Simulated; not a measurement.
# Timings for SiPH7: PBE, CCSD(T) and more

SiPH7 has 9 atoms, and is taken here as neutral and with spin multiplicity 1. A run at the CCSD(T)/def2-TZVPP level (182 basis functions) needed 15 s, on 2 threads of an Intel Xeon at 2.3 GHz. Every run below took under a minute.

Neighbour distances: Si–P 2.26 Å, P–H 1.42 Å, Si–H 1.49 Å, H–H 0.75 Å. No bond of normal length joins SiPH5 and H2, which come within 3.32 Å. Single points, run with an electronic-structure code. Each one ran with 2 threads of an Intel Xeon at 2.3 GHz.

| Method | Basis | Energy (hartree) | Correlation energy (hartree) | HOMO–LUMO gap (eV) | Wall time | Notes |
| --- | --- | --- | --- | --- | --- | --- |
| LDA | def2-TZVPP (182 functions) | −632.52277 | – | – | 0.90 s |  |
| PBE-D4 | def2-TZVPP (182 functions) | −634.71252 | – | – | 1.5 s |  |
| B97M-V | def2-TZVPP (182 functions) | −634.87493 | – | – | 5.5 s |  |
| r²SCAN-D4 | def2-TZVPP (182 functions) | −634.97758 | – | – | 2.6 s |  |
| HF | STO-3G (25 functions) | −626.53486 | – | – | 0.10 s |  |
| B3LYP-D4 | def2-TZVPP (182 functions) | −635.09831 | – | – | 2.2 s |  |
| PBE0-D4 | def2-TZVPP (182 functions) | −634.77828 | – | 7.93 | 1.9 s |  |
| ωB97M-V | def2-TZVPP (182 functions) | −634.96128 | – | – | 5.5 s |  |
| PBE-QIDH | def2-TZVPP (182 functions) | −634.60393 | – | – | 3.8 s | 10 frozen orbitals |
| MP2 | def2-QZVPP (350 functions) | −634.09964 | −0.34944 | – | 12 s | 10 frozen orbitals |
| RPA@PBE | def2-TZVPP (182 functions) | −634.35366 | −0.65708 | – | 2.8 s | 10 frozen orbitals |
| CCSD(T) | def2-TZVPP (182 functions) | −634.12339 | −0.39279 | – | 15 s | 10 frozen orbitals |

With matching settings and hardware, PBE-QIDH/def2-TZVPP took about 2.6 times as long as PBE-D4/def2-TZVPP, RPA@PBE/def2-TZVPP about 1.9 times and CCSD(T)/def2-TZVPP about 10 times. No ratio to PBE-D4/def2-TZVPP is drawn for MP2/def2-QZVPP, since the runs differ in settings.

The CCSD(T)/def2-TZVPP run was launched with `dft run in.yaml --threads 2 --pin off --events-out ev --progress --plain --max-ram 4352MiB`.

Each time is the wall time of a single run on a shared host, where other jobs can slow it. The program was a development build of December 2026, and later builds may differ in speed. Unless noted, its times include a search for a lower state from other starts. Results belong to these settings; their convergence is not shown here.
